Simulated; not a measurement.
# Timings for Ta4Si3: PBE, HSE06 and more

Ta4Si3 has 7 atoms, and is taken here as neutral and with spin multiplicity 1. A run at the HSE06-D4/def2-TZVP level (271 basis functions) took 15 s, on 4 threads of an Arm Neoverse V2, building on an earlier run. Every run below took under a minute.

Neighbour distances: Ta–Ta 2.56 to 4.22 Å, Ta–Si 2.45 to 2.78 Å, Si–Si 2.35 to 2.70 Å. Single points, computed with an electronic-structure code. Settings: def2-TZVP (271 functions); no search from other starts; core potential; started from an earlier run. Hardware for each run: 4 threads of an Arm Neoverse V2.
- PBE-D4 (also forces): 10 s; energy −1096.20166 hartree, HOMO–LUMO gap 0.21 eV, dipole 3.80 D
- r²SCAN-D4: 22 s; energy −1096.47054 hartree, HOMO–LUMO gap 0.32 eV
- HSE06-D4: 15 s; energy −1096.00612 hartree, HOMO–LUMO gap 0.64 eV
- LC-ωPBE: 35 s; energy −1095.98679 hartree, HOMO–LUMO gap 4.77 eV
- PBE0-D4: 26 s; energy −1096.02177 hartree, HOMO–LUMO gap 1.32 eV

No ratio to PBE-D4 is drawn for the higher levels, since the runs differ in settings.

The HSE06-D4 run was launched with `dft run in.yaml --threads 4 --pin off --events-out ev --progress --plain --max-ram 4787MiB`.

Each time is the wall time of a single run on a host shared with other jobs, which makes it rough. The program was a development build of December 2026, and later builds may differ in speed. Results belong to these settings; their convergence is not shown here.
